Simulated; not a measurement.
# C2H6FO2Sc: results and run times by method

C2H6FO2Sc has 12 atoms, and is taken here as neutral and with spin multiplicity 1. A geometry optimisation at the PBE0-D4/def2-TZVP level (236 basis functions) needed 1.7 min, on 4 threads of an Arm Neoverse V2. Every run below took under five minutes.

Neighbour distances include: Sc–F 1.79 Å, Sc–O 1.79 to 1.80 Å, Sc–C 2.91 Å, C–O 1.40 to 1.41 Å. Single points, computed with an electronic-structure code. Each run used 2 threads of an Arm Neoverse V2.

| Method | Basis | Energy (hartree) | HOMO–LUMO gap (eV) | Wall time | Notes |
| --- | --- | --- | --- | --- | --- |
| r²SCAN-D4 | def2-SVP (131 functions) | −1090.45849 | 4.67 | 3.3 s | no search from other starts |
| HF | STO-3G (49 functions) | −1076.46708 | – | 0.30 s |  |

No cost ratio is given, since the runs differ in settings.

Neighbour distances at the start include: Sc–F 1.79 Å, Sc–O 1.79 to 1.80 Å, Sc–C 2.91 Å, C–O 1.40 to 1.41 Å. Geometry optimisation, computed with an electronic-structure code. Settings: def2-TZVP (236 functions). PBE0-D4 took 1.7 min on 4 threads of an Arm Neoverse V2. Result: energy −1090.61410 hartree, dipole 2.45 D.

The PBE0-D4/def2-TZVP run was launched with `dft run in.yaml --threads 4 --pin off --events-out ev --progress --plain --max-ram 11315MiB`.

Times are wall-clock times, each measured once on a host shared with other jobs, which makes it rough. The program was a development build of December 2026, and later builds may differ in speed. Unless noted, its times include a search for a lower state from other starts. Results belong to these settings; their convergence is not shown here.
